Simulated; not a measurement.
# InNH4S at 6 levels of theory: results, times and hardware

InNH4S has 7 atoms, and is taken here as neutral and with spin multiplicity 1. A run at the CCSD(T)/def2-TZVPP level (179 basis functions) finished in 52 s, on 2 threads of an Arm Neoverse V2. Every run below took under a minute.

Neighbour distances: In–N 1.90 Å, In–H 1.68 Å, S–H 1.34 Å, N–H 1.02 Å. No bond of normal length joins InNH2 and H2S, which come within 3.10 Å. Single points, run with an electronic-structure code. Settings: def2-TZVPP (179 functions); core potential. Each one ran with 2 threads of an Arm Neoverse V2.

| Method | Energy (hartree) | Correlation energy (hartree) | HOMO–LUMO gap (eV) | Wall time | Notes |
| --- | --- | --- | --- | --- | --- |
| PBE-D4 | −645.22313 | – | – | 1.7 s |  |
| r²SCAN-D4 | −645.46511 | – | – | 3.5 s |  |
| B3LYP-D4 | −645.55002 | – | – | 2.1 s |  |
| PBE0-D4 | −645.24531 | – | 4.86 | 2.3 s |  |
| ωB97M-V | −645.34041 | – | – | 7.5 s |  |
| CCSD(T) | −644.22449 | −0.76460 | – | 52 s | 10 frozen orbitals |

With matching settings and hardware, r²SCAN-D4 took about 2.0 times as long as PBE-D4, ωB97M-V about 4.4 times and CCSD(T) about 31 times.

The CCSD(T) run was launched with `dft run in.yaml --threads 2 --pin off --events-out ev --progress --plain --max-ram 4352MiB`.

Each time is the wall time of a single run on a shared host, where other jobs can slow it. The program was a development build of December 2026, and later builds may differ in speed. Unless noted, its times include a search for a lower state from other starts. Results belong to these settings; their convergence is not shown here.
